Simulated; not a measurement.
# The cost of calculations on Sr8Zr8O25

The system is a supercell of composition Sr8Zr8O25 with a charge of −2 per cell. A relaxation of the atoms at the HSE06 level (41 atoms, 1×1×1 shifted k mesh) took 11 s, on one NVIDIA GB200 GPU and 8 threads of an Arm Neoverse V2.

Starting cell: 41 atoms, edges of 8.260 Å, angles of 90°, 13.75 Å³ per atom. Relaxation of the atoms, run with an electronic-structure code. Further output: populations and analysis of states. Settings: plane waves to 420 eV with PAW; a 1×1×1 shifted k mesh; no spin polarisation; symmetry off. HSE06 took 11 s on one NVIDIA GB200 GPU and 8 threads of an Arm Neoverse V2. Result: gap 4.87 eV.

Starting cell: 41 atoms, edges of 8.260 Å, angles of 90°, 13.75 Å³ per atom. Its atoms' positions may differ from those above. Relaxation of the atoms, run with an electronic-structure code. Further output: populations. Settings: plane waves to 420 eV with PAW; a 1×1×1 shifted k mesh; no spin polarisation; symmetry off. PBEsol took 9.4 s on one NVIDIA GB200 GPU and 8 threads of an Arm Neoverse V2. Result: gap 3.25 eV.

The HSE06 run was launched with `dft run in.yaml --threads 8 --pin off --max-ram 118750MiB --runs-dir r --events-out ev --progress --plain --backend cuda --devices 0, --max-vram 170GiB`.

Times are wall-clock times, each measured once on a host shared with other jobs, which makes it rough. Other jobs may have used the GPU too. The times of the program are those of a development build of December 2026. Gaps lie between the cell's highest filled and lowest empty level on the k mesh. The 1×1×1 mesh is coarse, and a denser one would cost more. Results belong to these settings; their convergence is not shown here.
